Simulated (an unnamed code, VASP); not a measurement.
# Cd4Zn2Te2Se4: results and run times by method

The system is an interface cell of composition Cd4Zn2Te2Se4. A run at the HSE06 level (12 atoms, 4×4×1 k mesh) took 2.0 min in the unnamed code, on 7 threads of an Arm Neoverse V2.

Cell: 12 atoms, edges of 4.299, 4.299 and 18.211 Å, angles of 90°. Single point with forces, populations and analysis of states, run with the unnamed code. Settings: plane waves to 420 eV with PAW; a 4×4×1 k mesh; no spin polarisation. HSE06 took 2.0 min on 7 threads of an Arm Neoverse V2. Result: gap 1.43 eV, largest force 0.044 eV/Å.

The cell is the same as above. Single point with forces and stress, run with VASP 6.6.1. Settings: plane waves to 400 eV with PAW (Cd, Se, Te, Zn); a 6×6×1 k mesh; no spin polarisation. PBEsol result: gap 0.44 eV, largest force 0.022 eV/Å.

Times are wall-clock times, each measured once on a host shared with other jobs, which makes it rough. The unnamed code was a development build of December 2026, and later builds may differ in speed. Gaps lie between the cell's highest filled and lowest empty level on the k mesh. Results belong to these settings; their convergence is not shown here.
